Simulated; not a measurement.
# Al3H3Br6 at 6 levels of theory: results, times and hardware

Al3H3Br6 has 12 atoms, and is taken here as neutral and with spin multiplicity 1. A run at the MP2/def2-SVP level (261 basis functions) finished in 19 s, on 4 threads of an Arm Neoverse V2, building on an earlier run.

Neighbour distances: Al–Br 2.25 Å, Al–H 1.70 to 1.71 Å. Single points, run with an electronic-structure code. Settings: no search from other starts; started from an earlier run. Hardware for each run: 4 threads of an Arm Neoverse V2.

| Method | Basis | Energy (hartree) | Correlation energy (hartree) | HOMO–LUMO gap (eV) | Dipole (D) | Wall time | Notes |
| --- | --- | --- | --- | --- | --- | --- | --- |
| PBE-D4 | def2-TZVP (417 functions) | −16171.78327 | – | 4.62 | 0.33 | 14 s | also forces |
| B97M-V | def2-TZVP (417 functions) | −16171.57626 | – | 5.43 | – | 50 s |  |
| r²SCAN-D4 | def2-TZVP (417 functions) | −16174.35579 | – | 5.26 | – | 27 s |  |
| HF | def2-TZVP (417 functions) | −16162.49602 | – | 13.00 | – | 28 s |  |
| PBE0-D4 | def2-TZVP (417 functions) | −16172.39838 | – | 6.67 | – | 40 s |  |
| MP2 | def2-SVP (261 functions) | −16161.93109 | −1.58050 | – | – | 19 s | 69 frozen orbitals |

No ratio to PBE-D4/def2-TZVP is drawn for the higher levels, since the runs differ in settings.

The MP2/def2-SVP run was launched with `dft run in.yaml --threads 4 --pin off --events-out ev --progress --plain --max-ram 6963MiB`.

Each time is the wall time of a single run on a shared host, where other jobs can slow it. The program was a development build of December 2026, and later builds may differ in speed. The results hold for the settings shown, and need not be converged.
